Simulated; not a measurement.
# C3H4Cl3F3Sn: results and run times by method

C3H4Cl3F3Sn has 14 atoms, and is taken here as neutral and with spin multiplicity 1. A run at the CCSD(T)/def2-SVP level (159 basis functions) finished in 34 s, on 8 threads of an AMD EPYC 9R45 (Zen 5).

Neighbour distances include: Sn–Cl 2.33 to 2.34 Å, Sn–C 2.15 Å, C–F 1.33 to 1.35 Å, C–C 1.51 to 1.52 Å. Single points, computed with an electronic-structure code. Settings: core potential. Hardware for each run: 8 threads of an AMD EPYC 9R45 (Zen 5).

| Method | Basis | Energy (hartree) | Dipole (D) | Wall time | Notes |
| --- | --- | --- | --- | --- | --- |
| LDA | def2-TZVPP | −2003.79652 | 3.94 | 1.8 s | also forces |
| PBE-D4 | def2-TZVPP | −2010.56488 | 3.87 | 2.3 s | also forces |
| B97M-V | def2-TZVPP | −2011.09450 | 3.88 | 8.0 s | also forces |
| r²SCAN-D4 | def2-TZVPP | −2011.36012 | 4.00 | 3.8 s | also forces |
| B3LYP-D4 | def2-TZVPP | −2011.68570 | 3.97 | 5.8 s | also forces |
| PBE0-D4 | def2-TZVPP | −2010.69549 | 3.97 | 5.7 s | also forces |
| ωB97M-V | def2-TZVPP | −2011.32252 | 3.90 | 9.9 s | also forces |
| PBE-QIDH | def2-TZVPP | −2010.18552 | – | 6.7 s |  |
| MP2 | def2-TZVPP | −2008.60715 | – | 5.5 s |  |
| CCSD(T) | def2-SVP (159 functions) | −2007.06417 | – | 34 s |  |

On like hardware and at like settings, r²SCAN-D4/def2-TZVPP took about 1.6 times as long as PBE-D4/def2-TZVPP, and ωB97M-V/def2-TZVPP about 4.3 times. No ratio to PBE-D4/def2-TZVPP is drawn for PBE-QIDH/def2-TZVPP, MP2/def2-TZVPP or CCSD(T)/def2-SVP, since the runs differ in settings.

The CCSD(T)/def2-SVP run was launched with `dft run input.yaml --threads 8 --pin off --max-ram 18432MiB --backend cpu --events-out ev --progress --plain --runs-dir out`.

Each time is the wall time of a single run on a host shared with other jobs, which makes it rough. The times of the program are those of a development build of December 2026. Unless noted, its times include a search for a lower state from other starts. The results hold for the settings shown, and need not be converged.
